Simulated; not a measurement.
# SbH5S: results and run times by method

SbH5S (SMILES S.[SbH3]) has 7 atoms, and is taken here as neutral and with spin multiplicity 1. A run at the CCSD(T)/def2-TZVPPD level (192 basis functions) took 59 s, on 2 threads of an Arm Neoverse V2. Every run below took under five minutes.

Neighbour distances: Sb–H 1.71 Å, S–H 1.34 Å. No bond of normal length joins H2S and SbH3, which come within 2.56 Å. Single points, run with an electronic-structure code. Settings: core potential. Each run used 2 threads of an Arm Neoverse V2.

| Method | Basis | Energy (hartree) | Correlation energy (hartree) | HOMO–LUMO gap (eV) | Wall time | Notes |
| --- | --- | --- | --- | --- | --- | --- |
| BLYP-D4 | def2-TZVPPD (192 functions) | −641.38116 | – | – | 2.1 s |  |
| PBE-D4 | def2-TZVPPD (192 functions) | −641.24983 | – | – | 1.6 s |  |
| B97M-V | def2-TZVPPD (192 functions) | −641.33588 | – | – | 7.5 s |  |
| r²SCAN-D4 | def2-TZVPPD (192 functions) | −641.49727 | – | – | 3.5 s |  |
| B3LYP-D4 | def2-TZVPPD (192 functions) | −641.55205 | – | – | 2.1 s |  |
| HSE06-D4 | def2-TZVPPD (192 functions) | −641.28760 | – | – | 2.2 s |  |
| PBE0-D4 | def2-TZVPPD (192 functions) | −641.29794 | – | 6.92 | 2.1 s |  |
| B2PLYP | def2-TZVPPD (192 functions) | −641.09133 | – | – | 4.2 s | 9 frozen orbitals |
| MP2 | def2-QZVPPD (332 functions) | −640.51972 | −0.81892 | – | 11 s | 9 frozen orbitals |
| CCSD(T) | def2-TZVPPD (192 functions) | −640.30649 | −0.61869 | – | 59 s | 9 frozen orbitals |

On like hardware and at like settings, PBE0-D4/def2-TZVPPD took about 1.3 times as long as PBE-D4/def2-TZVPPD, B2PLYP/def2-TZVPPD about 2.6 times and CCSD(T)/def2-TZVPPD about 37 times. No ratio to PBE-D4/def2-TZVPPD is drawn for MP2/def2-QZVPPD, since the runs differ in settings.

Neighbour distances at the start: Sb–H 1.73 Å, S–H 1.36 Å. No bond of normal length joins H2S and SbH3, which come within 2.36 Å. Geometry optimisations, run with an electronic-structure code. Settings: def2-TZVPD (147 functions); core potential.

| Method | Energy (hartree) | Correlation energy (hartree) | Dipole (D) | Wall time | Hardware |
| --- | --- | --- | --- | --- | --- |
| PBE0-D4 | −641.29655 | – | 1.60 | 3.1 min | 1 thread, Arm Neoverse V2 |
| MP2 | −640.23326 | −0.54655 | – | 3.8 min | 1 thread, AMD EPYC 7R13 (Zen 3) |

No cost ratio is given, since the runs differ in hardware.

The CCSD(T)/def2-TZVPPD run was launched with `dft run in.yaml --threads 2 --pin off --events-out ev --progress --plain --max-ram 5222MiB`.

Times are wall-clock times, each measured once on a host shared with other jobs, which makes it rough. The times of the program are those of a development build of December 2026. Unless noted, its times include a search for a lower state from other starts. The results hold for the settings shown, and need not be converged.
